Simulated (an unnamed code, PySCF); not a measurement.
# C5H10O: results and run times by method

C5H10O (SMILES CCCCC=O) has 16 atoms, and is taken here as neutral and with spin multiplicity 1. A run at the CCSD(T)/def2-TZVPP level (326 basis functions) needed 13 s in the unnamed code, on one NVIDIA H100 GPU and 2 threads of an AMD EPYC 7R13 (Zen 3).

Neighbour distances: C–O 1.20 Å, C–C 1.50 to 1.53 Å, C–H 1.09 to 1.11 Å. Single points, run with the unnamed code. Hardware for each run: one NVIDIA H100 GPU and 2 threads of an AMD EPYC 7R13 (Zen 3).

| Method | Basis | Energy (hartree) | Correlation energy (hartree) | HOMO–LUMO gap (eV) | Dipole (D) | Wall time | Notes |
| --- | --- | --- | --- | --- | --- | --- | --- |
| PBE-D4 | def2-TZVPP (326 functions) | −271.52899 | – | 3.99 | 2.38 | 15 s | also forces |
| r²SCAN-D4 | def2-TZVPP (326 functions) | −271.71505 | – | 4.54 | 2.49 | 14 s | also forces |
| PBE0-D4 | def2-TZVPP (326 functions) | −271.55919 | – | 6.78 | – | 12 s |  |
| ωB97M-V | def2-TZVPP (326 functions) | −271.74298 | – | 11.50 | 2.51 | 12 s | also forces |
| ωB97X-V | def2-TZVPP (326 functions) | −271.79552 | – | 11.66 | – | 10 s |  |
| B2PLYP | def2-TZVPP (326 functions) | −271.63732 | – | – | – | 7.5 s | 6 frozen orbitals |
| MP2 | def2-QZVPP (642 functions) | −271.29788 | −1.16020 | – | – | 11 s | 6 frozen orbitals |
| CCSD(T) | def2-TZVPP (326 functions) | −271.31067 | −1.18549 | – | – | 13 s | 6 frozen orbitals |

No ratio to PBE-D4/def2-TZVPP is drawn for the higher levels, because of different settings or a GPU on a shared host. A busy host probably lengthened several of these runs.

Another geometry was used too. Neighbour distances: C–O 1.20 Å, C–C 1.50 to 1.52 Å, C–H 1.10 to 1.12 Å. NMR calculations, run with PySCF 2.14.0 (with in-house routines). Settings: pcSseg-1 (152 functions); density fitting. Each run used 1 thread of an Intel Xeon Platinum 8559C (Emerald Rapids).

| Method | Mean C shielding (ppm) | Mean H shielding (ppm) | HOMO–LUMO gap (eV) |
| --- | --- | --- | --- |
| KT3 | 120.4 | 29.06 | 4.32 |
| B3LYP | 113.7 | 29.13 | 6.37 |

The CCSD(T)/def2-TZVPP run was launched with `dft run in.yaml --threads 2 --pin off --events-out ev --progress --plain --max-ram 32768MiB --backend cuda --devices 0, --max-vram 18GiB`.

Each time is the wall time of a single run on a host shared with other jobs, which makes it rough. Other jobs may have used the GPU too. The times of the unnamed code are those of a development build of December 2026. Unless noted, its times include a search for a lower state from other starts. Results belong to these settings; their convergence is not shown here.
